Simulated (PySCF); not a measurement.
[The picture that belongs here is missing.]

Figure. C3H5, doublet, SMILES `[CH2]C=C`. The two Fukui functions at ±0.03 e/Å³ (yellow positive, teal negative).

Computed with PySCF, PBE/def2-SVPD, geometry: GFN2-xTB.

Cartesian coordinates (Å):

```
C1       1.2130    0.1962    0.0000
C2      -0.0000   -0.4452    0.0000
C3      -1.2130    0.1963    0.0000
H4       2.1392   -0.3482    0.0000
H5       1.2693    1.2707    0.0000
H6      -0.0003   -1.5287    0.0000
H7      -2.1392   -0.3481    0.0000
H8      -1.2692    1.2708    0.0000
```

### Why do the two look alike?

The electron leaves from or enters the same singly occupied orbital. A is f⁺, B is f⁻. f⁻ (Hirshfeld-condensed) is largest on C1 and C3 (0.25), C2 (0.09) and H4 and H7 (0.09); the vertical ionisation energy is 8.13 eV. f⁺ (Hirshfeld-condensed) is largest on C1 and C3 (0.24), H4 and H7 (0.11) and H5 and H8 (0.09); the vertical electron affinity is 0.20 eV.

### What chemical potential and hardness follow from the two energies?

μ = −(I + A)/2 = −4.17 eV and η = I − A = 7.93 eV.
